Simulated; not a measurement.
# Al2H2Br2F2: results and run times by method

Al2H2Br2F2 has 8 atoms, and is taken here as neutral and with spin multiplicity 1. A run at the r²SCAN-D4/def2-SVP level (138 basis functions) took 3.9 s, on 2 threads of an Arm Neoverse V1. Every run below took under ten seconds.

Neighbour distances: Al–Br 2.22 to 2.23 Å, Al–Al 2.68 Å, Al–F 1.64 to 1.81 Å, Al–H 1.51 to 1.84 Å. Single points, run with an electronic-structure code. Hardware for each run: 2 threads of an Arm Neoverse V1.
- r²SCAN-D4 (def2-SVP, 138 functions; no search from other starts): 3.9 s; energy −5833.29514 hartree, HOMO–LUMO gap 6.16 eV
- HF (STO-3G, 66 functions): 0.52 s; energy −5764.90284 hartree

No cost ratio is given, since the runs differ in settings.

The r²SCAN-D4/def2-SVP run was launched with `dft run input.yaml --threads 2 --pin off --max-ram 6090MiB --events-out events.jsonl --progress --plain --runs-dir runs`.

Times are wall-clock times, each measured once on a host shared with other jobs, which makes it rough. The program was a development build of December 2026, and later builds may differ in speed. Unless noted, its times include a search for a lower state from other starts. The results hold for the settings shown, and need not be converged.
